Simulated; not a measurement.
# Timings for C4H7NO: r²SCAN, CCSD(T) and more

C4H7NO (SMILES N#CCCCO) has 13 atoms, and is taken here as neutral and with spin multiplicity 1. A run at the CCSD(T)/def2-SVP level (119 basis functions) took 47 s, on 2 threads of an AMD EPYC (Zen 3). Every run below took under a minute.

Neighbour distances include: C–O 1.41 Å, C–N 1.16 Å, C–C 1.46 to 1.53 Å, O–H 0.97 Å. Single points, run with an electronic-structure code. Hardware for each run: 2 threads of an AMD EPYC (Zen 3).

| Method | Basis | Energy (hartree) | Correlation energy (hartree) | Wall time | Notes |
| --- | --- | --- | --- | --- | --- |
| MP2 | def2-TZVPP (284 functions) | −286.05422 | −1.09479 | 22 s | 6 frozen orbitals |
| CCSD(T) | def2-SVP (119 functions) | −285.59713 | −0.96754 | 47 s | 6 frozen orbitals |

No cost ratio is given, since the runs differ in settings.

Another geometry was used too. Neighbour distances include: C–O 1.41 Å, C–N 1.14 Å, C–C 1.44 to 1.53 Å, O–H 0.96 Å. Single point, computed with an electronic-structure code. Settings: def2-SVP (119 functions); no search from other starts. r²SCAN-D4 took 5.7 s on 2 threads of an AMD EPYC (Zen 3). Result: energy −286.20749 hartree, HOMO–LUMO gap 7.22 eV.

The CCSD(T)/def2-SVP run was launched with `dft run input.yaml --threads 2 --pin off --max-ram 5220MiB --events-out events.jsonl --progress --plain --runs-dir runs`.

Each time is the wall time of a single run on a shared host, where other jobs can slow it. The times of the program are those of a development build of December 2026. Unless noted, its times include a search for a lower state from other starts. The results hold for the settings shown, and need not be converged.
